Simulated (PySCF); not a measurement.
How long does CCSD(T) take for TaNH3F5?

TaNH3F5 has 10 atoms, and is taken here as neutral and with spin multiplicity 1. A run at the CCSD(T)/def2-SVP level (131 basis functions) needed 3.9 min in PySCF, on 2 threads of an Intel Xeon 6975P-C (Granite Rapids). Every run below took under five minutes.

Neighbour distances: Ta–F 1.86 to 1.89 Å, Ta–N 2.32 Å, N–H 1.01 Å. Single points, computed with PySCF 2.14.0. Settings: density fitting; core potential. Each run used 2 threads of an Intel Xeon 6975P-C (Granite Rapids).

Method     Basis                       Energy (hartree)  Correlation energy (hartree)  HOMO–LUMO gap (eV)  Dipole (D)  Wall time  Notes
PBE-D4     def2-TZVPP (284 functions)  −612.96646        –                             6.69                4.87        21 s
SVWN5      def2-TZVPP (284 functions)  −609.76310        –                             6.68                4.98        15 s
r²SCAN-D4  def2-TZVPP (284 functions)  −613.27456        –                             7.32                4.96        31 s
B3LYP-D4   def2-TZVPP (284 functions)  −613.49496        –                             8.84                4.99        15 s
PBE0-D4    def2-TZVPP (284 functions)  −612.91028        –                             9.39                5.02        15 s
ωB97M-V    def2-TZVPP (284 functions)  −613.23571        –                             14.06               4.99        80 s
B2PLYP     def2-TZVPP (284 functions)  −613.05271        –                             –                   –           17 s       6 frozen orbitals
MP2        def2-TZVPP (284 functions)  −612.33256        −1.89272                      –                   –           7.2 s      6 frozen orbitals
CCSD(T)    def2-SVP (131 functions)    −611.15884        −1.45093                      –                   –           3.9 min    6 frozen orbitals

On like hardware and at like settings, ωB97M-V/def2-TZVPP took about 3.9 times as long as PBE-D4/def2-TZVPP, B2PLYP/def2-TZVPP about 0.84 times and MP2/def2-TZVPP about 0.35 times. A ratio under one can come from fewer iterations or a quieter host. No ratio to PBE-D4/def2-TZVPP is drawn for CCSD(T)/def2-SVP, since the runs differ in settings.

The CCSD(T)/def2-SVP run was launched with:
    python input.py

Each time is the wall time of a single run on a host shared with other jobs, which makes it rough. Results belong to these settings; their convergence is not shown here.
